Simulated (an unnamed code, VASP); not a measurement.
Si8F2 at 2 levels of theory: results, times and hardware

The system is a slab of composition Si8F2. A relaxation of the atoms at the r²SCAN level (10 atoms, 9×9×1 k mesh) finished in 59 s in the unnamed code, on 2 threads of an Intel Xeon 6975P-C (Granite Rapids).

Starting cell: 10 atoms, edges of 3.849, 3.849 and 27.435 Å, angles of 90°, 90° and 120°. Relaxation of the atoms, run with the unnamed code. Settings: plane waves to 500 eV with PAW (an earlier set); a 9×9×1 k mesh; no spin polarisation. r²SCAN took 59 s on 2 threads of an Intel Xeon 6975P-C (Granite Rapids). Result: gap 1.02 eV.

Another structure of this composition, at the start: 10 atoms, edges of 3.868, 3.868 and 27.484 Å, angles of 90°, 90° and 120°. Relaxation of the atoms, run with VASP 6.6.1. Settings: plane waves to 520 eV with PAW (F, Si); a 9×9×1 k mesh; no spin polarisation. PBE result: gap 0.85 eV.

The r²SCAN run was launched with:
    dft run input.yaml --threads 2 --pin off --max-ram 5120MiB --backend cpu --events-out ev --progress --plain --runs-dir out

Each time is the wall time of a single run on a host shared with other jobs, which makes it rough. The times of the unnamed code are those of a development build of December 2026. Gaps lie between the cell's highest filled and lowest empty level on the k mesh. The results hold for the settings shown, and need not be converged.
